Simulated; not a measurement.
# C4H6GeO3: results and run times by method

C4H6GeO3 (SMILES O=CO[CH]1[GeH2][CH2]C1=O) has 14 atoms, and is taken here as neutral and with spin multiplicity 1. A run at the r²SCAN-D4/def2-SVP level (160 basis functions) took 2.1 s, on 4 threads of an Arm Neoverse V2. Every run below took under ten seconds.

Neighbour distances include: Ge–C 2.01 to 2.02 Å, C–O 1.20 to 1.42 Å, C–C 1.51 to 1.52 Å, Ge–H 1.50 Å. Single points, run with an electronic-structure code. Each one ran with 4 threads of an Arm Neoverse V2.
- r²SCAN-D4 (def2-SVP, 160 functions; no search from other starts): 2.1 s; energy −2457.92351 hartree
- HF (STO-3G, 59 functions): 0.26 s; energy −2426.35987 hartree

No cost ratio is given, since the runs differ in settings.

The r²SCAN-D4/def2-SVP run was launched with `dft run input.yaml --threads 4 --pin off --max-ram 7830MiB --events-out events.jsonl --progress --plain --runs-dir runs`.

Each time is the wall time of a single run on a shared host, where other jobs can slow it. The program was a development build of December 2026, and later builds may differ in speed. Unless noted, its times include a search for a lower state from other starts. The results hold for the settings shown, and need not be converged.
